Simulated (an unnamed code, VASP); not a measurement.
# Timings for ScCoO2: r²SCAN

The system is a crystal of composition ScCoO2. A run at the r²SCAN+U level (8 atoms, 8×8×2 k mesh) needed 7.6 min in the unnamed code, on 1 thread of an Arm Neoverse V1, building on an earlier run.

Cell: 8 atoms, space group P6_3/mmc, edges of 3.220, 3.220 and 11.419 Å, angles of 90°, 90° and 60°, 12.82 Å³ per atom. Single point with forces, stress, bands on a path, DOS, Bader charges, populations and fields on a grid, run with the unnamed code. Settings: plane waves to 500 eV with PAW; an 8×8×2 k mesh; spin-polarised; started from an earlier run. r²SCAN+U (U = 2.07 eV on Co) took 7.6 min on 1 thread of an Arm Neoverse V1. Result: gap 1.13 eV, pressure 1.4 GPa, net moment 4.00 μB.

Another cell: 8 atoms, space group P6_3/mmc, edges of 3.158, 3.158 and 11.203 Å, angles of 90°, 90° and 120°, 12.10 Å³ per atom. Single point with forces and stress, computed with VASP 6.6.1. Settings: plane waves to 520 eV with PAW (Co, O, Sc_sv); a 10×10×3 k mesh; no spin polarisation; PBEsol on one NVIDIA H100 GPU and 1 MPI rank on an Intel Xeon Platinum 8481C (Sapphire Rapids). Result: no gap, pressure 1.7 GPa, largest force 0.211 eV/Å.

The r²SCAN+U run was launched with `dft run input.yaml --threads 1 --pin off --max-ram 2560MiB --backend cpu --events-out ev --progress --plain --runs-dir out`.

Times are wall-clock times, each measured once on a shared host, where other jobs can slow it. The times of the unnamed code are those of a development build of December 2026. Gaps are read on the k mesh, which can miss the band edges. Results belong to these settings; their convergence is not shown here.
